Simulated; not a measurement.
# C4H6BNO2 at 3 levels of theory: results, times and hardware

C4H6BNO2 (SMILES Bc1ocnc1OC) has 14 atoms, and is taken here as neutral and with spin multiplicity 1. A run at the CCSD(T)/def2-SVP level (142 basis functions) took 65 s, on 2 threads of an Arm Neoverse V2. Every run below took under five minutes.

Neighbour distances include: C–O 1.32 to 1.43 Å, C–N 1.31 to 1.37 Å, C–C 1.40 Å, B–C 1.50 Å. Single points, computed with an electronic-structure code. Each run used 2 threads of an Arm Neoverse V2.
- MP2 (def2-TZVPP, 332 functions; 8 frozen orbitals): 16 s; energy −385.33043 hartree, correlation energy −1.39326 hartree
- CCSD(T) (def2-SVP, 142 functions; 8 frozen orbitals): 65 s; energy −384.71003 hartree, correlation energy −1.21630 hartree

No ratio is drawn from the two times, since the runs differ in settings.

Another geometry was used too. Neighbour distances include: C–O 1.31 to 1.42 Å, C–N 1.30 to 1.36 Å, C–C 1.40 Å, B–C 1.51 Å. Single point, computed with an electronic-structure code. Settings: def2-SVP (142 functions); no search from other starts. r²SCAN-D4 took 3.6 s on 2 threads of an Arm Neoverse V2. Result: energy −385.55033 hartree, HOMO–LUMO gap 3.66 eV.

The CCSD(T)/def2-SVP run was launched with `dft run input.yaml --threads 2 --pin off --max-ram 5220MiB --events-out events.jsonl --progress --plain --runs-dir runs`.

Each time is the wall time of a single run on a shared host, where other jobs can slow it. The times of the program are those of a development build of December 2026. Unless noted, its times include a search for a lower state from other starts. Results belong to these settings; their convergence is not shown here.
